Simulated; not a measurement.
# ZrSiN4H12O4 at 8 levels of theory: results, times and hardware

ZrSiN4H12O4 has 22 atoms, and is taken here as neutral and with spin multiplicity 1. A run at the CCSD(T)/def2-TZVPP level took 1.8 min, on one NVIDIA H100 GPU and 4 threads of an AMD EPYC 7R13 (Zen 3). Every run below took under five minutes.

Neighbour distances include: Zr–Si 3.56 Å, Zr–O 2.41 Å, Zr–N 2.05 to 2.11 Å, Si–O 1.63 to 1.73 Å. Single points, run with an electronic-structure code. Settings: def2-TZVPP; core potential. Each run used one NVIDIA H100 GPU and 4 threads of an AMD EPYC 7R13 (Zen 3).

| Method | Energy (hartree) | Dipole (D) | Wall time | Notes |
| --- | --- | --- | --- | --- |
| PBE-D4 | −863.63601 | 3.75 | 5.8 s | also forces |
| r²SCAN-D4 | −864.08489 | 3.76 | 7.2 s | also forces |
| B3LYP-D4 | −864.41933 | 3.76 | 4.8 s | also forces |
| PBE0-D4 | −863.64199 | 3.77 | 6.9 s | also forces |
| ωB97M-V | −864.06625 | 3.69 | 6.0 s | also forces |
| B2PLYP | −863.77637 | – | 4.3 s |  |
| MP2 | −862.68976 | – | 4.5 s |  |
| CCSD(T) | −862.81406 | – | 1.8 min |  |

No ratio to PBE-D4 is drawn for the higher levels, because of different settings or a GPU on a shared host.

Each time is the wall time of a single run on a shared host, where other jobs can slow it. Other jobs may have used the GPU too. The times of the program are those of a development build of December 2026. Unless noted, its times include a search for a lower state from other starts. Results belong to these settings; their convergence is not shown here.
